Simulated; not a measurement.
# C5H4Cl4 at 2 levels of theory: results, times and hardware

C5H4Cl4 (SMILES ClC(Cl)C(Cl)(Cl)C1=CC1) has 13 atoms, and is taken here as neutral and with spin multiplicity 1. A run at the r²SCAN-D4/def2-SVP level (162 basis functions) needed 3.3 s, on 4 threads of an Arm Neoverse V1. Every run below took under ten seconds.

Neighbour distances: C–Cl 1.77 to 1.80 Å, C–C 1.30 to 1.53 Å, C–H 1.06 to 1.09 Å. Single points, computed with an electronic-structure code. Each run used 4 threads of an Arm Neoverse V1.

| Method | Basis | Energy (hartree) | Wall time | Notes |
| --- | --- | --- | --- | --- |
| r²SCAN-D4 | def2-SVP (162 functions) | −2032.68909 | 3.3 s | no search from other starts |
| HF | STO-3G (65 functions) | −2007.52893 | 0.38 s |  |

No ratio is drawn from the two times, since the runs differ in settings.

The r²SCAN-D4/def2-SVP run was launched with `dft run input.yaml --threads 4 --pin off --max-ram 7830MiB --events-out events.jsonl --progress --plain --runs-dir runs`.

Each time is the wall time of a single run on a shared host, where other jobs can slow it. The times of the program are those of a development build of December 2026. Unless noted, its times include a search for a lower state from other starts. Results belong to these settings; their convergence is not shown here.
